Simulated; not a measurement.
# P7S2: results and run times by method

P7S2 has 9 atoms, and is taken here with a charge of +1 and with spin multiplicity 1. A run at the CCSD(T)/def2-SVP level (162 basis functions) took 29 s, on 4 threads of an Arm Neoverse V1, building on an earlier run. Every run below took under a minute.

Neighbour distances: P–S 2.12 to 2.37 Å, P–P 2.21 to 2.33 Å. Single points, run with an electronic-structure code. Settings: no search from other starts; started from an earlier run. Each run used 4 threads of an Arm Neoverse V1.

| Method | Basis | Energy (hartree) | Correlation energy (hartree) | HOMO–LUMO gap (eV) | Wall time | Notes |
| --- | --- | --- | --- | --- | --- | --- |
| PBE-D4 | def2-TZVP (333 functions) | −3184.44602 | – | 2.12 | 8.5 s | also forces |
| r²SCAN-D4 | def2-TZVP (333 functions) | −3185.58696 | – | 2.32 | 16 s |  |
| B3LYP-D4 | def2-TZVP (333 functions) | −3185.97675 | – | 3.40 | 19 s |  |
| HSE06-D4 | def2-TZVP (333 functions) | −3184.60146 | – | 3.00 | 19 s |  |
| PBE0-D4 | def2-TZVP (333 functions) | −3184.66169 | – | 3.74 | 24 s |  |
| MP2 | def2-TZVP (333 functions) | −3181.45647 | −1.35726 | – | 16 s | 45 frozen orbitals |
| CCSD(T) | def2-SVP (162 functions) | −3180.15508 | −1.19054 | – | 29 s | 45 frozen orbitals |

No ratio to PBE-D4/def2-TZVP is drawn for the higher levels, since the runs differ in settings.

The CCSD(T)/def2-SVP run was launched with `dft run in.yaml --threads 4 --pin off --events-out ev --progress --plain --max-ram 4787MiB`.

Times are wall-clock times, each measured once on a shared host, where other jobs can slow it. The times of the program are those of a development build of December 2026. The results hold for the settings shown, and need not be converged.
